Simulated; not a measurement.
# B3H5 at 6 levels of theory: results, times and hardware

B3H5 has 8 atoms, and is taken here as neutral and with spin multiplicity 1. A run at the CCSD(T)/def2-TZVPP level (163 basis functions) took 6.0 s, on 2 threads of an Intel Xeon 6975P-C (Granite Rapids).

Neighbour distances: B–B 1.58 to 1.60 Å, B–H 1.18 to 1.43 Å. Single points, computed with an electronic-structure code. Settings: def2-TZVPP (163 functions). Each run used 2 threads of an Intel Xeon 6975P-C (Granite Rapids).
- PBE-D4: 0.65 s; energy −77.39049 hartree
- r²SCAN-D4: 1.1 s; energy −77.46910 hartree
- B3LYP-D4: 0.95 s; energy −77.54424 hartree
- PBE0-D4: 0.85 s; energy −77.41228 hartree, HOMO–LUMO gap 7.48 eV
- ωB97M-V: 2.1 s; energy −77.46283 hartree
- CCSD(T) (3 frozen orbitals): 6.0 s; energy −77.29830 hartree, correlation energy −0.40024 hartree

At the same numerical settings on the same kind of machine, ωB97M-V took about 1.9 times as long as r²SCAN-D4, and CCSD(T) about 5.2 times. No ratio to r²SCAN-D4 is drawn for B3LYP-D4 or PBE0-D4, because of a very short run.

The CCSD(T) run was launched with `dft run in.yaml --threads 2 --pin off --events-out ev --progress --plain --max-ram 4352MiB`.

Each time is the wall time of a single run on a shared host, where other jobs can slow it. The program was a development build of December 2026, and later builds may differ in speed. Unless noted, its times include a search for a lower state from other starts. The results hold for the settings shown, and need not be converged.
